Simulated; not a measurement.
What PBE0 and CCSD(T) cost for MgSnH2O2Cl2

MgSnH2O2Cl2 has 8 atoms, and is taken here as neutral and with spin multiplicity 1. A run at the CCSD(T)/def2-SVP level (118 basis functions) took 18 s, on 2 threads of an Intel Xeon Platinum 8581C (Emerald Rapids).

Neighbour distances include: Sn–Cl 2.57 Å, Mg–Sn 2.97 Å, Sn–O 2.13 Å, Mg–Cl 2.22 to 2.58 Å. Single points, computed with an electronic-structure code. Settings: core potential. Hardware for each run: 2 threads of an Intel Xeon Platinum 8581C (Emerald Rapids).

Method   Basis                       Energy (hartree)  Correlation energy (hartree)  HOMO–LUMO gap (eV)  Dipole (D)  Wall time  Notes
PBE0     def2-SVPD (169 functions)   −1485.72029       –                             5.91                7.24        5.7 s      also forces
MP2      def2-TZVPP (256 functions)  −1484.62733       −1.37879                      –                   –           6.9 s      17 frozen orbitals
CCSD(T)  def2-SVP (118 functions)    −1483.51045       −0.83666                      –                   –           18 s       17 frozen orbitals

No ratio to PBE0/def2-SVPD is drawn for MP2/def2-TZVPP or CCSD(T)/def2-SVP, since the runs differ in settings.

The CCSD(T)/def2-SVP run was launched with:
    dft run input.yaml --threads 2 --pin off --max-ram 4350MiB --events-out events.jsonl --progress --plain --runs-dir runs

Each time is the wall time of a single run on a host shared with other jobs, which makes it rough. The program was a development build of December 2026, and later builds may differ in speed. Unless noted, its times include a search for a lower state from other starts. Results belong to these settings; their convergence is not shown here.
